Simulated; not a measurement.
# The cost of calculations on C4H11O2Sb

C4H11O2Sb has 18 atoms, and is taken here as neutral and with spin multiplicity 1. A run at the CCSD(T)/def2-TZVPP level took 23 s, on one NVIDIA H100 GPU and 5 threads of an AMD EPYC 7R13 (Zen 3). Every run below took under a minute.

Neighbour distances include: Sb–O 1.99 Å, C–O 1.41 Å, C–C 1.51 to 1.52 Å, Sb–H 1.74 Å. Single points, run with an electronic-structure code. Settings: def2-TZVPP; core potential. Each one ran with one NVIDIA H100 GPU and 5 threads of an AMD EPYC 7R13 (Zen 3).

| Method | Energy (hartree) | Dipole (D) | Wall time | Notes |
| --- | --- | --- | --- | --- |
| PBE-D4 | −549.50801 | 1.37 | 9.0 s | also forces |
| r²SCAN-D4 | −549.80452 | 1.45 | 5.6 s | also forces |
| B3LYP-D4 | −549.99778 | 1.49 | 6.7 s | also forces |
| PBE0-D4 | −549.53815 | 1.53 | 4.7 s | also forces |
| ωB97M-V | −549.70102 | 1.56 | 5.6 s | also forces |
| B2PLYP | −549.42037 | – | 6.4 s |  |
| MP2 | −548.51606 | – | 6.1 s |  |
| CCSD(T) | −548.61719 | – | 23 s |  |

No ratio to PBE-D4 is drawn for the higher levels, because of different settings or a GPU on a shared host. A busy host probably lengthened the run of PBE-D4.

Each time is the wall time of a single run on a shared host, where other jobs can slow it. Other jobs may have used the GPU too. The program was a development build of December 2026, and later builds may differ in speed. Unless noted, its times include a search for a lower state from other starts. The results hold for the settings shown, and need not be converged.
